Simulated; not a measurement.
The cost of calculations on C4H6Mg

C4H6Mg has 11 atoms, and is taken here with a charge of +1 and with spin multiplicity 2. A run at the PBE0-D4/def2-TZVP level (192 basis functions) finished in 7.5 s, on 4 threads of an AMD EPYC 7R43 (Zen 3), building on an earlier run. Every run below took under ten seconds.

Neighbour distances: Mg–C 2.08 Å, C–C 1.34 Å, C–H 1.10 Å. Single points, computed with an electronic-structure code. Settings: def2-TZVP (192 functions); unrestricted; no search from other starts; started from an earlier run. Hardware for each run: 4 threads of an AMD EPYC 7R43 (Zen 3).

Method     Energy (hartree)  Wall time
PBE-D4     −355.45010        4.1 s
r²SCAN-D4  −355.65559        8.5 s
PBE0-D4    −355.47306        7.5 s

No ratio to PBE-D4 is drawn for r²SCAN-D4 or PBE0-D4, because of a start from an earlier run.

The PBE0-D4 run was launched with:
    dft run in.yaml --threads 4 --pin off --events-out ev --progress --plain --max-ram 3916MiB

Each time is the wall time of a single run on a shared host, where other jobs can slow it. The program was a development build of December 2026, and later builds may differ in speed. Results belong to these settings; their convergence is not shown here.
